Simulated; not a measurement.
# How long does r²SCAN take for KHgF3?

The system is a crystal of composition KHgF3. A run at the r²SCAN level (10 atoms, 6×6×6 k mesh) needed 30 s, on 1 thread of an Intel Xeon 6975P-C (Granite Rapids).

Cell: 10 atoms, space group Imma, edges of 6.369 Å, angles of 120.1°, 90.4° and 119.4°, 18.34 Å³ per atom. Single points with forces and stress, run with an electronic-structure code. Settings: a 6×6×6 k mesh; no spin polarisation. Hardware for each run: 1 thread of an Intel Xeon 6975P-C (Granite Rapids).
- PBE (plane waves to 420 eV with PAW; also bands on a path, DOS, Bader charges, populations and fields on a grid): 1.9 min; gap 1.02 eV, pressure 0.0 GPa, largest force 0.003 eV/Å
- r²SCAN (plane waves to 500 eV with PAW): 30 s; gap 1.52 eV, pressure −2.9 GPa, largest force 0.100 eV/Å

No cost ratio is given, since the runs differ in settings.

The r²SCAN run was launched with `dft run input.yaml --threads 1 --pin off --max-ram 2560MiB --backend cpu --events-out ev --progress --plain --runs-dir out`.

Each time is the wall time of a single run on a host shared with other jobs, which makes it rough. The program was a development build of December 2026, and later builds may differ in speed. Gaps are read on the k mesh, which can miss the band edges. The results hold for the settings shown, and need not be converged.
